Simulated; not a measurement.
# What HF and r²SCAN cost for Al2H2Cl2F2

Al2H2Cl2F2 has 8 atoms, and is taken here as neutral and with spin multiplicity 1. A run at the r²SCAN-D4/def2-SVP level (110 basis functions) finished in 2.2 s, on 2 threads of an Arm Neoverse V2.

Neighbour distances: Al–Cl 2.01 to 2.19 Å, Al–Al 2.73 Å, Al–F 1.64 to 1.65 Å, Al–H 1.51 to 1.90 Å. Single points, computed with an electronic-structure code. Each one ran with 2 threads of an Arm Neoverse V2.

| Method | Basis | Energy (hartree) | HOMO–LUMO gap (eV) | Wall time | Notes |
| --- | --- | --- | --- | --- | --- |
| r²SCAN-D4 | def2-SVP (110 functions) | −1605.65992 | 7.18 | 2.2 s | no search from other starts |
| HF | STO-3G (48 functions) | −1584.71014 | – | 0.20 s |  |

No ratio is drawn from the two times, since the runs differ in settings.

The r²SCAN-D4/def2-SVP run was launched with `dft run input.yaml --threads 2 --pin off --max-ram 5220MiB --events-out events.jsonl --progress --plain --runs-dir runs`.

Each time is the wall time of a single run on a shared host, where other jobs can slow it. The program was a development build of December 2026, and later builds may differ in speed. Unless noted, its times include a search for a lower state from other starts. Results belong to these settings; their convergence is not shown here.
